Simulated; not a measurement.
# What CAM-B3LYP and PBE0 cost for KIF

KIF has 3 atoms, and is taken here with a charge of −1 and with spin multiplicity 1. A run at the PBE0-D4/def2-SVPD level (85 basis functions) needed 2.2 s, on 1 thread of an Intel Xeon 6975P-C (Granite Rapids). Every run below took under ten seconds.

Neighbour distances: K–I 3.99 Å. No bond of normal length joins KI and F, which come within 4.10 Å. Single point with forces, computed with an electronic-structure code. Settings: def2-TZVPD (135 functions); core potential. CAM-B3LYP-D4 took 5.0 s on 1 thread of an Arm Neoverse V2. Result: energy −997.65685 hartree.

Another geometry was used too. Neighbour distances: K–I 2.87 Å. No bond of normal length joins F and KI, which come within 3.79 Å. Single point with forces, run with an electronic-structure code. Settings: def2-SVPD (85 functions); core potential. PBE0-D4 took 2.2 s on 1 thread of an Intel Xeon 6975P-C (Granite Rapids). Result: energy −997.20380 hartree.

The PBE0-D4/def2-SVPD run was launched with `dft run input.yaml --threads 1 --pin off --max-ram 2560MiB --backend cpu --events-out ev --progress --plain --runs-dir out`.

Times are wall-clock times, each measured once on a shared host, where other jobs can slow it. The program was a development build of December 2026, and later builds may differ in speed. Unless noted, its times include a search for a lower state from other starts. Results belong to these settings; their convergence is not shown here.
